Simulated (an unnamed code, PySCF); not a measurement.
How long does CCSD(T) take for C5H6N2?

C5H6N2 (SMILES Nc1cccnc1) has 13 atoms, and is taken here as neutral and with spin multiplicity 1. A run at the CCSD(T)/def2-TZVPP level (301 basis functions) took 7.0 s in the unnamed code, on one NVIDIA H100 GPU and 2 threads of an AMD EPYC 7R13 (Zen 3).

Neighbour distances: C–N 1.32 to 1.38 Å, C–C 1.38 to 1.40 Å, N–H 1.01 Å, C–H 1.08 to 1.09 Å. Single points, computed with the unnamed code. Hardware for each run: one NVIDIA H100 GPU and 2 threads of an AMD EPYC 7R13 (Zen 3).

Method     Basis                       Energy (hartree)  Correlation energy (hartree)  HOMO–LUMO gap (eV)  Dipole (D)  Wall time  Notes
LDA        def2-TZVPP (301 functions)  −301.09659        –                             3.71                –           5.5 s
revPBE-D4  def2-TZVPP (301 functions)  −303.71563        –                             3.78                –           4.6 s
B97M-V     def2-TZVPP (301 functions)  −303.75234        –                             4.15                –           9.5 s
r²SCAN-D4  def2-TZVPP (301 functions)  −303.58922        –                             4.07                3.32        4.3 s      also forces
HSE06-D4   def2-TZVPP (301 functions)  −303.39405        –                             4.91                –           4.5 s
PBE0-D4    def2-TZVPP (301 functions)  −303.41104        –                             5.68                –           4.0 s
ωB97X-V    def2-TZVPP (301 functions)  −303.66432        –                             9.91                –           4.0 s
B2PLYP     def2-TZVPP (301 functions)  −303.50296        –                             –                   –           3.9 s      7 frozen orbitals
MP2        def2-QZVPP (579 functions)  −303.12381        −1.27201                      –                   –           4.6 s      7 frozen orbitals
RPA@PBE    def2-TZVPP (301 functions)  −303.64185        −1.86672                      –                   –           6.0 s      7 frozen orbitals
CCSD(T)    def2-TZVPP (301 functions)  −303.11372        −1.27496                      –                   –           7.0 s      7 frozen orbitals

No ratio to LDA/def2-TZVPP is drawn for the higher levels, because of different settings or a GPU on a shared host.

Another geometry was used too. Neighbour distances: C–N 1.32 to 1.38 Å, C–C 1.38 to 1.40 Å, N–H 1.01 Å, C–H 1.08 Å. Single points, run with PySCF 2.14.0. Settings: 6-31G* (110 functions). Each one ran with 1 thread of an Intel Xeon at 2.7 GHz.

Method   Energy (hartree)  Correlation energy (hartree)  HOMO–LUMO gap (eV)  Dipole (D)  Notes
PBE      −303.25219        –                             3.84                3.44
r²SCAN   −303.45471        –                             4.15                3.46
PBE0     −303.27853        –                             5.81                3.40
B2PLYP   −303.29928        –                             –                   –           7 frozen orbitals
CCSD(T)  −302.73708        −1.01785                      –                   –           7 frozen orbitals

The CCSD(T)/def2-TZVPP run was launched with:
    dft run in.yaml --threads 2 --pin off --events-out ev --progress --plain --max-ram 32768MiB --backend cuda --devices 0, --max-vram 18GiB

Times are wall-clock times, each measured once on a shared host, where other jobs can slow it. Other jobs may have used the GPU too. The unnamed code was a development build of December 2026, and later builds may differ in speed. Unless noted, its times include a search for a lower state from other starts. The results hold for the settings shown, and need not be converged.
